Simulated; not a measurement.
How long does r²SCAN take for PdBi?

The system is a periodic cell of composition PdBi. A run at the r²SCAN level (16 atoms, 6×3×6 k mesh) finished in 58 s, on 8 threads of an Intel Xeon Platinum 8488C (Sapphire Rapids). Every run below took under five minutes.

Cell: 16 atoms, edges of 5.734, 10.852 and 5.750 Å, angles of 90°, 101.1° and 90°, 21.95 Å³ per atom. Single points with forces, stress and field gradients, run with an electronic-structure code. Settings: a 6×3×6 k mesh; no spin polarisation. Hardware for each run: 8 threads of an Intel Xeon Platinum 8488C (Sapphire Rapids).

Method  Basis                            Gap (eV)  Pressure (GPa)  Largest force (eV/Å)  Wall time  Notes
LDA     PAW (an earlier set), 420 eV     none      −7.6            0.128                 33 s       also populations and fields on a grid
PBEsol  PAW with unfrozen cores, 260 eV  none      −4.9            0.010                 85 s
r²SCAN  PAW (an earlier set), 500 eV     none      −2.1            0.093                 58 s       also populations and fields on a grid

No ratio to LDA is drawn for r²SCAN, since the runs differ in settings.

The r²SCAN run was launched with:
    dft run input.yaml --threads 8 --pin off --max-ram 18432MiB --backend cpu --events-out ev --progress --plain --runs-dir out

Each time is the wall time of a single run on a host shared with other jobs, which makes it rough. The times of the program are those of a development build of December 2026. The results hold for the settings shown, and need not be converged.
